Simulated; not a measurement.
The cost of calculations on BaRh2B2

The system is a crystal of composition BaRh2B2. A run at the r²SCAN level (5 atoms, 8×8×6 k mesh) needed 49 s, on 1 thread of an Arm Neoverse V1.

Cell: 5 atoms, space group C2/m, edges of 4.133, 4.133 and 6.426 Å, angles of 113.3°, 113.3° and 75.7°, 18.40 Å³ per atom. Single points with forces and stress, run with an electronic-structure code. Settings: an 8×8×6 k mesh; no spin polarisation. Hardware for each run: 1 thread of an Arm Neoverse V1.

Method  Basis        Gap (eV)  Pressure (GPa)  Largest force (eV/Å)  Wall time  Notes
PBE     PAW, 420 eV  none      0.0             0.007                 1.9 min    also bands on a path, DOS, Bader charges, populations and fields on a grid
r²SCAN  PAW, 500 eV  none      −1.6            0.164                 49 s

No cost ratio is given, since the runs differ in settings.

The r²SCAN run was launched with:
    dft run input.yaml --threads 1 --pin off --max-ram 2560MiB --backend cpu --events-out ev --progress --plain --runs-dir out

Times are wall-clock times, each measured once on a host shared with other jobs, which makes it rough. The times of the program are those of a development build of December 2026. Results belong to these settings; their convergence is not shown here.
